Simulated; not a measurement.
# How long does CCSD(T) take for SnH6SeO?

SnH6SeO has 9 atoms, and is taken here as neutral and with spin multiplicity 1. A run at the CCSD(T)/def2-TZVPP level (213 basis functions) needed 35 s, on 4 threads of an Intel Xeon 6975P-C (Granite Rapids). Every run below took under a minute.

Neighbour distances: Sn–O 1.98 Å, Sn–H 1.70 to 1.71 Å, Se–H 1.47 to 1.48 Å, O–H 0.96 Å. No bond of normal length joins SnH4O and H2Se, which come within 2.09 Å. The geometry need not be a minimum. Single points, computed with an electronic-structure code. Settings: core potential. Hardware for each run: 4 threads of an Intel Xeon 6975P-C (Granite Rapids).

| Method | Basis | Energy (hartree) | Correlation energy (hartree) | HOMO–LUMO gap (eV) | Wall time | Notes |
| --- | --- | --- | --- | --- | --- | --- |
| BLYP-D4 | def2-TZVPP (213 functions) | −2694.67553 | – | – | 0.85 s |  |
| PBE-D4 | def2-TZVPP (213 functions) | −2694.25397 | – | – | 0.80 s |  |
| B97M-V | def2-TZVPP (213 functions) | −2694.25201 | – | – | 3.2 s |  |
| r²SCAN-D4 | def2-TZVPP (213 functions) | −2694.73591 | – | – | 1.4 s |  |
| B3LYP-D4 | def2-TZVPP (213 functions) | −2694.83399 | – | – | 1.2 s |  |
| PBE0-D4 | def2-TZVPP (213 functions) | −2694.34428 | – | 6.12 | 1.4 s |  |
| ωB97M-V | def2-TZVPP (213 functions) | −2694.47861 | – | – | 3.1 s |  |
| PBE-QIDH | def2-TZVPP (213 functions) | −2693.81904 | – | – | 2.5 s | 14 frozen orbitals |
| MP2 | def2-QZVPP (408 functions) | −2693.04123 | −1.41697 | – | 8.5 s | 14 frozen orbitals |
| RPA@PBE | def2-TZVPP (213 functions) | −2692.87125 | −1.35740 | – | 2.4 s | 14 frozen orbitals |
| CCSD(T) | def2-TZVPP (213 functions) | −2692.50224 | −0.93173 | – | 35 s | 14 frozen orbitals |

With matching settings and hardware, PBE-QIDH/def2-TZVPP took about 0.78 times as long as B97M-V/def2-TZVPP, RPA@PBE/def2-TZVPP about 0.73 times and CCSD(T)/def2-TZVPP about 11 times. A ratio under one can come from fewer iterations or a quieter host. No ratio to B97M-V/def2-TZVPP is drawn for MP2/def2-QZVPP, since the runs differ in settings.

The CCSD(T)/def2-TZVPP run was launched with `dft run in.yaml --threads 4 --pin off --events-out ev --progress --plain --max-ram 9574MiB`.

Times are wall-clock times, each measured once on a shared host, where other jobs can slow it. The program was a development build of December 2026, and later builds may differ in speed. Unless noted, its times include a search for a lower state from other starts. Results belong to these settings; their convergence is not shown here.
